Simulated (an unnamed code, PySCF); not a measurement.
# C5H9B: results and run times by method

C5H9B (SMILES BC(C=C)=CC) has 15 atoms, and is taken here as neutral and with spin multiplicity 1. An NMR calculation at the PBE0/pcSseg-1 level (147 basis functions) took 13 s in PySCF, on 1 thread of an Arm Neoverse V2.

Neighbour distances: C–C 1.33 to 1.49 Å, B–C 1.55 Å, C–H 1.08 to 1.09 Å, B–H 1.17 Å. NMR calculations with field gradients, computed with PySCF 2.14.0 (with in-house routines). Settings: density fitting. Hardware for each run: 1 thread of an Arm Neoverse V2.

| Method | Basis | Mean C shielding (ppm) | Mean H shielding (ppm) | HOMO–LUMO gap (eV) | Wall time | Notes |
| --- | --- | --- | --- | --- | --- | --- |
| HCTH407 | aug-cc-pVDZ (219 functions) | 80.4 | 26.61 | 3.24 | 37 s | also a triplet excitation |
| B97-2 | pcSseg-1 (147 functions) | 65.3 | 26.75 | 4.83 | 14 s | also a triplet excitation |
| PBE0 | pcSseg-1 (147 functions) | 63.0 | 26.56 | 5.07 | 13 s |  |

No ratio to HCTH407/aug-cc-pVDZ is drawn for B97-2/pcSseg-1 or PBE0/pcSseg-1, since the runs differ in settings.

Neighbour distances: C–C 1.33 to 1.49 Å, B–C 1.55 Å, C–H 1.08 to 1.09 Å, B–H 1.17 Å. Single point, run with the unnamed code. Settings: def2-SVP (129 functions); no search from other starts. r²SCAN-D4 result: energy −220.42414 hartree, HOMO–LUMO gap 3.35 eV.

The r²SCAN-D4/def2-SVP run was launched with `dft run input.yaml --threads 2 --pin off --max-ram 5220MiB --events-out events.jsonl --progress --plain --runs-dir runs`.

Each time is the wall time of a single run on a host shared with other jobs, which makes it rough. The unnamed code was a development build of December 2026. The results hold for the settings shown, and need not be converged.
